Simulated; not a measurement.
# How long does CCSD(T) take for BNH5O2F?

BNH5O2F has 10 atoms, and is taken here as neutral and with spin multiplicity 1. A run at the CCSD(T)/def2-TZVPP level (225 basis functions) needed 2.3 min, on 4 threads of an Arm Neoverse V1.

Neighbour distances include: B–F 1.40 Å, B–O 1.42 Å, B–N 1.70 Å, O–H 0.96 Å. The geometry need not be a minimum. Single points, run with an electronic-structure code. Each run used 4 threads of an Arm Neoverse V1.

| Method | Basis | Energy (hartree) | Correlation energy (hartree) | HOMO–LUMO gap (eV) | Wall time | Notes |
| --- | --- | --- | --- | --- | --- | --- |
| BLYP-D4 | def2-TZVPP (225 functions) | −333.17839 | – | – | 1.5 s |  |
| PBE-D4 | def2-TZVPP (225 functions) | −332.87471 | – | – | 1.5 s |  |
| B97M-V | def2-TZVPP (225 functions) | −333.15363 | – | – | 6.5 s |  |
| r²SCAN-D4 | def2-TZVPP (225 functions) | −333.07727 | – | – | 3.1 s |  |
| HF | STO-3G (30 functions) | −326.86919 | – | – | 0.10 s |  |
| B3LYP-D4 | def2-TZVPP (225 functions) | −333.25311 | – | – | 1.9 s |  |
| PBE0-D4 | def2-TZVPP (225 functions) | −332.88611 | – | 8.30 | 2.1 s |  |
| ωB97M-V | def2-TZVPP (225 functions) | −333.13420 | – | – | 7.0 s |  |
| PBE-QIDH | def2-TZVPP (225 functions) | −332.84621 | – | – | 4.4 s | 5 frozen orbitals |
| MP2 | def2-QZVPP (435 functions) | −332.71596 | −1.15550 | – | 18 s | 5 frozen orbitals |
| RPA@PBE | def2-TZVPP (225 functions) | −333.12830 | −1.63684 | – | 4.3 s | 5 frozen orbitals |
| CCSD(T) | def2-TZVPP (225 functions) | −332.66687 | −1.12159 | – | 2.3 min | 5 frozen orbitals |

With matching settings and hardware, PBE-QIDH/def2-TZVPP took about 2.9 times as long as PBE-D4/def2-TZVPP, RPA@PBE/def2-TZVPP about 2.8 times and CCSD(T)/def2-TZVPP about 90 times. No ratio to PBE-D4/def2-TZVPP is drawn for MP2/def2-QZVPP, since the runs differ in settings.

The CCSD(T)/def2-TZVPP run was launched with `dft run in.yaml --threads 4 --pin off --events-out ev --progress --plain --max-ram 9574MiB`.

Times are wall-clock times, each measured once on a host shared with other jobs, which makes it rough. The program was a development build of December 2026, and later builds may differ in speed. Unless noted, its times include a search for a lower state from other starts. Results belong to these settings; their convergence is not shown here.
